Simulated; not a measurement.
# Si2H3OClF2: results and run times by method

Si2H3OClF2 (SMILES F[SiH](F)Cl.O=[SiH2]) has 9 atoms, and is taken here as neutral and with spin multiplicity 1. A run at the r²SCAN-D4/def2-SVP level (111 basis functions) finished in 2.0 s, on 2 threads of an Intel Xeon Platinum 8259CL (Cascade Lake).

Neighbour distances: Si–Cl 1.96 Å, Si–F 1.60 Å, Si–O 1.51 Å, Si–H 1.44 to 1.46 Å. No bond of normal length joins SiHClF2 and SiH2O, which come within 2.89 Å. Single points, run with an electronic-structure code. Hardware for each run: 2 threads of an Intel Xeon Platinum 8259CL (Cascade Lake).

| Method | Basis | Energy (hartree) | HOMO–LUMO gap (eV) | Wall time | Notes |
| --- | --- | --- | --- | --- | --- |
| r²SCAN-D4 | def2-SVP (111 functions) | −1315.29657 | 4.55 | 2.0 s | no search from other starts |
| HF | STO-3G (45 functions) | −1297.43440 | – | 0.36 s |  |

No cost ratio is given, since the runs differ in settings.

The r²SCAN-D4/def2-SVP run was launched with `dft run input.yaml --threads 2 --pin off --max-ram 4350MiB --events-out events.jsonl --progress --plain --runs-dir runs`.

Times are wall-clock times, each measured once on a shared host, where other jobs can slow it. The times of the program are those of a development build of December 2026. Unless noted, its times include a search for a lower state from other starts. Results belong to these settings; their convergence is not shown here.
